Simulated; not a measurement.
# Ti2Cu3P3: results and run times by method

The system is a crystal of composition Ti2Cu3P3. A run at the r²SCAN level (8 atoms, 10×8×4 k mesh) needed 58 s, on 1 thread of an Intel Xeon Platinum 8488C (Sapphire Rapids). Every run below took under a minute.

Cell: 8 atoms, space group Pmmm, edges of 3.346, 3.584 and 8.978 Å, angles of 90°, 13.46 Å³ per atom. Single points with forces and stress, run with an electronic-structure code. Settings: no spin polarisation. Hardware for each run: 1 thread of an Intel Xeon Platinum 8488C (Sapphire Rapids).
- PBE (plane waves to 420 eV with PAW; 6×6×4 mesh): 12 s; no gap, pressure 0.0 GPa, largest force 0.040 eV/Å
- r²SCAN (plane waves to 500 eV with PAW; 10×8×4 mesh): 58 s; no gap, pressure −2.5 GPa, largest force 0.215 eV/Å

No cost ratio is given, since the runs differ in settings.

The r²SCAN run was launched with `dft run input.yaml --threads 1 --pin off --max-ram 2560MiB --backend cpu --events-out ev --progress --plain --runs-dir out`.

Each time is the wall time of a single run on a shared host, where other jobs can slow it. The times of the program are those of a development build of December 2026. Results belong to these settings; their convergence is not shown here.
